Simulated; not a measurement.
Timings for C7H6BN: HF and r²SCAN

C7H6BN (SMILES C=CC1=C(C#N)C=CB1) has 15 atoms, and is taken here as neutral and with spin multiplicity 1. A run at the r²SCAN-D4/def2-SVP level (156 basis functions) took 9.9 s, on 2 threads of an AMD EPYC (Zen 3). Every run below took under a minute.

Neighbour distances include: C–N 1.15 Å, C–C 1.34 to 1.48 Å, B–C 1.56 to 1.60 Å, C–H 1.08 Å. Single points, run with an electronic-structure code. Each run used 2 threads of an AMD EPYC (Zen 3).

Method     Basis                     Energy (hartree)  HOMO–LUMO gap (eV)  Wall time  Notes
r²SCAN-D4  def2-SVP (156 functions)  −349.39400        1.44                9.9 s      no search from other starts
HF         STO-3G (51 functions)     −343.31427        –                   2.3 s

No cost ratio is given, since the runs differ in settings.

The r²SCAN-D4/def2-SVP run was launched with:
    dft run input.yaml --threads 2 --pin off --max-ram 5220MiB --events-out events.jsonl --progress --plain --runs-dir runs

Each time is the wall time of a single run on a host shared with other jobs, which makes it rough. The times of the program are those of a development build of December 2026. Unless noted, its times include a search for a lower state from other starts. Results belong to these settings; their convergence is not shown here.
